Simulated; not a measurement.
# How long does HSE06 take for WBi2O6?

The system is a crystal of composition WBi2O6. A run at the HSE06 level (18 atoms, 4×4×4 k mesh) needed 3.0 min, on one NVIDIA H100 GPU and 4 threads of an AMD EPYC 7R13 (Zen 3).

Cell: 18 atoms, space group Aea2, edges of 5.496, 8.728 and 8.728 Å, angles of 143.1°, 90° and 90°, 13.95 Å³ per atom. Single points with forces, stress and bands on a path, run with an electronic-structure code. Settings: no spin polarisation. Each one ran with one NVIDIA H100 GPU and 4 threads of an AMD EPYC 7R13 (Zen 3).

| Method | Basis | k mesh | Gap (eV) | Pressure (GPa) | Largest force (eV/Å) | Wall time | Notes |
| --- | --- | --- | --- | --- | --- | --- | --- |
| PBE | PAW, 420 eV | 6×6×6 | 2.24 | 5.3 | 0.380 | 7.4 s | also fields on a grid |
| r²SCAN | PAW, 500 eV | 6×6×6 | 2.52 | 0.0 | 0.002 | 9.2 s |  |
| HSE06 | PAW, 420 eV | 4×4×4 | 3.32 | −1.7 | 0.385 | 3.0 min |  |
| PBE0 | PAW, 420 eV | 4×4×4 | 4.06 | −1.7 | 0.383 | 2.5 min |  |

No ratio to PBE is drawn for r²SCAN, HSE06 or PBE0, since the runs differ in settings.

Starting cell: 18 atoms, space group Aea2, edges of 5.487, 8.720 and 8.720 Å, angles of 143.3°, 90° and 90°, 13.86 Å³ per atom. Relaxations of cell and atoms, run with an electronic-structure code. Further output: fields on a grid. Settings: a 6×6×6 k mesh; no spin polarisation.

| Method | Basis | Relaxed volume (Å³/atom) | Gap (eV) | Wall time | Hardware |
| --- | --- | --- | --- | --- | --- |
| PBE | PAW, 420 eV | 14.62 | 2.37 | 7.0 min | 8 threads, Arm Neoverse V2 |
| r²SCAN | PAW, 500 eV | 13.95 | 2.52 | 5.3 min | 8 threads, virtual AMD Turin (Zen 5) |

No cost ratio is given, since the runs differ in hardware and settings.

The r²SCAN (relaxation) run was launched with `dft run input.yaml --threads 8 --pin off --max-ram 22528MiB --backend cpu --events-out ev --progress --plain --runs-dir out`.

Times are wall-clock times, each measured once on a shared host, where other jobs can slow it. Other jobs may have used the GPU too. The program was a development build of December 2026, and later builds may differ in speed. Gaps are read on the k mesh, which can miss the band edges. The results hold for the settings shown, and need not be converged.
